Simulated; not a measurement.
# Timings for C2H3ClOSe: LDA, CCSD(T) and more

C2H3ClOSe (SMILES OC=C(Cl)[SeH]) has 8 atoms, and is taken here as neutral and with spin multiplicity 1. A run at the CCSD(T)/def2-TZVPP level (225 basis functions) needed 3.0 min, on 4 threads of an Arm Neoverse V1. Every run below took under five minutes.

Neighbour distances include: C–Se 1.90 Å, C–Cl 1.72 Å, C–O 1.35 Å, C–C 1.33 Å. Single points, computed with an electronic-structure code. Each one ran with 4 threads of an Arm Neoverse V1.

| Method | Basis | Energy (hartree) | Correlation energy (hartree) | HOMO–LUMO gap (eV) | Dipole (D) | Wall time | Notes |
| --- | --- | --- | --- | --- | --- | --- | --- |
| LDA | def2-TZVPP (225 functions) | −3008.88677 | – | 3.82 | – | 1.7 s |  |
| BLYP-D4 | def2-TZVPP (225 functions) | −3015.04406 | – | 3.79 | – | 3.4 s |  |
| B97M-V | def2-TZVPP (225 functions) | −3014.45603 | – | 4.32 | – | 11 s |  |
| r²SCAN-D4 | def2-TZVPP (225 functions) | −3014.91361 | – | 4.24 | 2.47 | 7.0 s | also forces |
| BHLYP-D4 | def2-TZVPP (225 functions) | −3014.94011 | – | 7.87 | – | 6.0 s |  |
| HSE06-D4 | def2-TZVPP (225 functions) | −3014.42228 | – | 5.13 | – | 6.5 s |  |
| PBE0-D4 | def2-TZVPP (225 functions) | −3014.43478 | – | 5.90 | – | 6.0 s |  |
| B2PLYP | def2-TZVPP (225 functions) | −3014.40878 | – | – | – | 7.0 s | 17 frozen orbitals |
| MP2 | def2-QZVPP (420 functions) | −3013.16973 | −1.38421 | – | – | 28 s | 17 frozen orbitals |
| RPA@PBE | def2-TZVPP (225 functions) | −3013.24296 | −1.58952 | – | – | 5.5 s | 17 frozen orbitals |
| CCSD(T) | def2-TZVPP (225 functions) | −3012.81482 | −1.09643 | – | – | 3.0 min | 17 frozen orbitals |

On like hardware and at like settings, B2PLYP/def2-TZVPP took about 4.1 times as long as LDA/def2-TZVPP, RPA@PBE/def2-TZVPP about 3.2 times and CCSD(T)/def2-TZVPP about 110 times. No ratio to LDA/def2-TZVPP is drawn for r²SCAN-D4/def2-TZVPP or MP2/def2-QZVPP, since the runs differ in settings.

Each time is the wall time of a single run on a shared host, where other jobs can slow it. The program was a development build of December 2026, and later builds may differ in speed. Unless noted, its times include a search for a lower state from other starts. Results belong to these settings; their convergence is not shown here.
